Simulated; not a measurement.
# C3H6OS at 11 levels of theory: results, times and hardware

C3H6OS (SMILES CCSC=O) has 11 atoms, and is taken here as neutral and with spin multiplicity 1. A run at the CCSD(T)/def2-TZVPP level (250 basis functions) needed 2.0 min, on 4 threads of an Arm Neoverse V2.

Neighbour distances: C–S 1.75 to 1.81 Å, C–O 1.20 Å, C–C 1.51 Å, C–H 1.09 to 1.11 Å. Single points, computed with an electronic-structure code. Each run used 4 threads of an Arm Neoverse V2.

| Method | Basis | Energy (hartree) | Correlation energy (hartree) | HOMO–LUMO gap (eV) | Dipole (D) | Wall time | Notes |
| --- | --- | --- | --- | --- | --- | --- | --- |
| LDA | def2-TZVPP (250 functions) | −588.42594 | – | 4.27 | – | 1.1 s |  |
| revPBE-D4 | def2-TZVPP (250 functions) | −591.33816 | – | 4.39 | – | 1.8 s |  |
| B97M-V | def2-TZVPP (250 functions) | −591.31690 | – | 5.09 | – | 8.0 s |  |
| r²SCAN-D4 | def2-TZVPP (250 functions) | −591.30431 | – | 4.86 | 1.68 | 4.1 s | also forces |
| CAM-B3LYP-D4 | def2-TZVPP (250 functions) | −591.35953 | – | 9.22 | – | 2.8 s |  |
| HSE06-D4 | def2-TZVPP (250 functions) | −591.06185 | – | 5.96 | – | 2.7 s |  |
| PBE0-D4 | def2-TZVPP (250 functions) | −591.08007 | – | 6.74 | – | 2.5 s |  |
| B2PLYP | def2-TZVPP (250 functions) | −591.15127 | – | – | – | 4.5 s | 9 frozen orbitals |
| MP2 | def2-QZVPP (478 functions) | −590.57784 | −0.98276 | – | – | 18 s | 9 frozen orbitals |
| RPA@PBE | def2-TZVPP (250 functions) | −591.00646 | −1.49371 | – | – | 4.3 s | 9 frozen orbitals |
| CCSD(T) | def2-TZVPP (250 functions) | −590.57335 | −0.99839 | – | – | 2.0 min | 9 frozen orbitals |

At the same numerical settings on the same kind of machine, B2PLYP/def2-TZVPP took about 4.1 times as long as LDA/def2-TZVPP, RPA@PBE/def2-TZVPP about 3.9 times and CCSD(T)/def2-TZVPP about 110 times. No ratio to LDA/def2-TZVPP is drawn for r²SCAN-D4/def2-TZVPP or MP2/def2-QZVPP, since the runs differ in settings.

The CCSD(T)/def2-TZVPP run was launched with `dft run in.yaml --threads 4 --pin off --events-out ev --progress --plain --max-ram 10444MiB`.

Each time is the wall time of a single run on a host shared with other jobs, which makes it rough. The times of the program are those of a development build of December 2026. Unless noted, its times include a search for a lower state from other starts. The results hold for the settings shown, and need not be converged.
